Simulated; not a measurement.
InPH3O at 4 levels of theory: results, times and hardware

InPH3O has 6 atoms, and is taken here as neutral and with spin multiplicity 2. A run at the MP2/def2-TZVP level (136 basis functions) needed 7.5 s, on 1 thread of an Arm Neoverse V1.

Neighbour distances include: In–P 2.63 Å, P–O 1.69 Å, In–H 1.79 Å, P–H 1.43 Å. Single points, computed with an electronic-structure code. Settings: def2-TZVP (136 functions); unrestricted; core potential. Each one ran with 1 thread of an Arm Neoverse V1.

Method  Energy (hartree)  Correlation energy (hartree)  Wall time  Notes
PBE     −608.30107        –                             5.7 s
HF      −606.58296        –                             7.2 s
B3LYP   −608.62710        –                             8.1 s
MP2     −607.23149        −0.64852                      7.5 s      10 frozen orbitals

No ratio to PBE is drawn for B3LYP or MP2, since the runs differ in settings.

The MP2 run was launched with:
    dft run in.yaml --threads 1 --pin off --max-ram 3480MiB --events-out events.jsonl --progress --plain --runs-dir runs

Times are wall-clock times, each measured once on a host shared with other jobs, which makes it rough. The program was a development build of December 2026, and later builds may differ in speed. Unless noted, its times include a search for a lower state from other starts. Results belong to these settings; their convergence is not shown here.
